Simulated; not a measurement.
# How long does CCSD(T) take for CH3F2Si?

CH3F2Si has 7 atoms, and is taken here with a charge of +1 and with spin multiplicity 1. A run at the CCSD(T)/def2-TZVP level (148 basis functions) finished in 68 s, on 1 thread of an Arm Neoverse N1. Every run below took under five minutes.

Neighbour distances: Si–F 1.59 to 1.90 Å, C–F 1.52 Å, C–H 1.09 Å. Single points, run with an electronic-structure code. Each run used 1 thread of an Arm Neoverse N1.
- PBE0 (def2-TZVPD, 187 functions; also forces): 12 s; energy −528.57583 hartree, HOMO–LUMO gap 6.89 eV
- CCSD(T) (def2-TZVP, 148 functions; 8 frozen orbitals): 68 s; energy −528.10486 hartree, correlation energy −0.79914 hartree

No ratio is drawn from the two times, since the runs differ in settings.

Another geometry was used too. Neighbour distances: Si–F 1.57 to 2.07 Å, C–F 1.42 Å, C–H 1.09 Å. Single point, run with an electronic-structure code. Settings: def2-SVP (75 functions); no search from other starts. r²SCAN-D4 took 3.3 s on 1 thread of an Arm Neoverse N1. Result: energy −528.39216 hartree.

The CCSD(T)/def2-TZVP run was launched with `dft run input.yaml --threads 1 --pin off --max-ram 2610MiB --events-out events.jsonl --progress --plain --runs-dir runs`.

Each time is the wall time of a single run on a shared host, where other jobs can slow it. The program was a development build of December 2026, and later builds may differ in speed. Unless noted, its times include a search for a lower state from other starts. Results belong to these settings; their convergence is not shown here.
